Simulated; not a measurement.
# How long does r²SCAN take for Li2CuPO4?

The system is a periodic cell of composition Li2CuPO4. A run at the r²SCAN level (16 atoms, 4×4×4 k mesh) needed 1.8 min, on 1 thread of an Intel Xeon Platinum 8259CL (Cascade Lake). Every run below took under five minutes.

Cell: 16 atoms, space group P1, edges of 5.067, 5.383 and 6.243 Å, angles of 90.3°, 90° and 90.3°, 10.64 Å³ per atom. Single points with forces, stress, populations and field gradients, computed with an electronic-structure code. Settings: a 4×4×4 k mesh; no spin polarisation. Each run used 1 thread of an Intel Xeon Platinum 8259CL (Cascade Lake).

| Method | Basis | Gap (eV) | Pressure (GPa) | Largest force (eV/Å) | Wall time |
| --- | --- | --- | --- | --- | --- |
| PBE | PAW, 420 eV | 1.21 | −0.2 | 0.440 | 57 s |
| PBEsol | PAW, 420 eV | 1.15 | −4.2 | 0.392 | 58 s |
| r²SCAN | PAW, 500 eV | 1.52 | −5.2 | 0.548 | 1.8 min |

No ratio to PBE is drawn for r²SCAN, since the runs differ in settings.

The r²SCAN run was launched with `dft run input.yaml --threads 1 --pin off --max-ram 2560MiB --backend cpu --events-out ev --progress --plain --runs-dir out`.

Times are wall-clock times, each measured once on a host shared with other jobs, which makes it rough. The times of the program are those of a development build of December 2026. Gaps are read on the k mesh, which can miss the band edges. The results hold for the settings shown, and need not be converged.
